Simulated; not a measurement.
The cost of calculations on GaSiNH5Cl3

GaSiNH5Cl3 (SMILES [SiH3][NH2+][Ga-]([Cl])([Cl])[Cl]) has 11 atoms, and is taken here as neutral and with spin multiplicity 3, which need not be its ground state. A run at the PBE0/def2-SVPD level (203 basis functions) finished in 43 s, on 2 threads of an Intel Xeon 6975P-C (Granite Rapids). Every run below took under a minute.

Neighbour distances include: Ga–Cl 2.16 to 2.17 Å, Ga–N 2.06 Å, Si–N 1.82 Å, Si–H 1.48 to 1.49 Å. Single point, run with an electronic-structure code. Settings: def2-SVPD (203 functions); unrestricted. PBE0 took 43 s on 2 threads of an Intel Xeon 6975P-C (Granite Rapids). Result: energy −3651.01838 hartree.

Another geometry was used too. Neighbour distances include: Ga–Cl 2.10 to 2.11 Å, Ga–N 2.26 Å, Si–N 1.79 Å, Si–H 1.46 to 1.47 Å. Single point, computed with an electronic-structure code. Settings: def2-SVP (143 functions); unrestricted; no search from other starts. r²SCAN-D4 took 8.1 s on 2 threads of an Intel Xeon 6975P-C (Granite Rapids). Result: energy −3651.72792 hartree.

The PBE0/def2-SVPD run was launched with:
    dft run input.yaml --threads 2 --pin off --max-ram 6090MiB --events-out events.jsonl --progress --plain --runs-dir runs

Each time is the wall time of a single run on a host shared with other jobs, which makes it rough. The program was a development build of December 2026, and later builds may differ in speed. Unless noted, its times include a search for a lower state from other starts. The results hold for the settings shown, and need not be converged.
